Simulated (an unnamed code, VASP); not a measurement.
# The cost of calculations on W6

The system is a slab of composition W6. A relaxation of the atoms at the r²SCAN level (6 atoms, 13×13×1 k mesh) finished in 9.6 min in the unnamed code, on 1 thread of an Intel Xeon Platinum 8259CL (Cascade Lake).

Starting cell: 6 atoms, edges of 2.744, 2.744 and 26.202 Å, angles of 90°, 90° and 109.5°. Relaxation of the atoms, run with the unnamed code. Further output: fields on a grid. Settings: plane waves to 500 eV with PAW; a 13×13×1 k mesh; no spin polarisation. r²SCAN took 9.6 min on 1 thread of an Intel Xeon Platinum 8259CL (Cascade Lake). Result: no gap.

Another structure of this composition, at the start: 6 atoms, edges of 2.757, 2.757 and 26.256 Å, angles of 90°, 90° and 109.5°. Relaxation of the atoms, computed with VASP 6.6.1. Settings: plane waves to 520 eV with PAW (W_sv); a 13×13×1 k mesh; no spin polarisation; PBE. Result: no gap.

The r²SCAN run was launched with `dft run input.yaml --threads 1 --pin off --max-ram 2560MiB --backend cpu --events-out ev --progress --plain --runs-dir out`.

Each time is the wall time of a single run on a host shared with other jobs, which makes it rough. The unnamed code was a development build of December 2026, and later builds may differ in speed. Results belong to these settings; their convergence is not shown here.
